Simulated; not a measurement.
# The cost of calculations on C3H6N

C3H6N has 10 atoms, and is taken here with a charge of +1 and with spin multiplicity 1. A run at the CCSD(T)/def2-TZVPP level (208 basis functions) finished in 43 s, on 2 threads of an Intel Xeon Platinum 8488C (Sapphire Rapids). Every run below took under a minute.

Neighbour distances: C–N 1.48 Å, C–C 1.29 to 1.30 Å, N–H 1.02 Å, C–H 1.08 to 1.09 Å. Single points, computed with an electronic-structure code. Settings: def2-TZVPP (208 functions). Each run used 2 threads of an Intel Xeon Platinum 8488C (Sapphire Rapids).

| Method | Energy (hartree) | Correlation energy (hartree) | HOMO–LUMO gap (eV) | Wall time | Notes |
| --- | --- | --- | --- | --- | --- |
| PBE-D4 | −172.20572 | – | – | 1.5 s |  |
| r²SCAN-D4 | −172.32112 | – | – | 2.4 s |  |
| B3LYP-D4 | −172.44067 | – | – | 2.1 s |  |
| PBE0-D4 | −172.21930 | – | 7.60 | 1.9 s |  |
| ωB97M-V | −172.34326 | – | – | 4.9 s |  |
| CCSD(T) | −172.05613 | −0.74109 | – | 43 s | 4 frozen orbitals |

At the same numerical settings on the same kind of machine, r²SCAN-D4 took about 1.6 times as long as PBE-D4, ωB97M-V about 3.2 times and CCSD(T) about 28 times.

The CCSD(T) run was launched with `dft run in.yaml --threads 2 --pin off --events-out ev --progress --plain --max-ram 4352MiB`.

Each time is the wall time of a single run on a host shared with other jobs, which makes it rough. The times of the program are those of a development build of December 2026. Unless noted, its times include a search for a lower state from other starts. The results hold for the settings shown, and need not be converged.
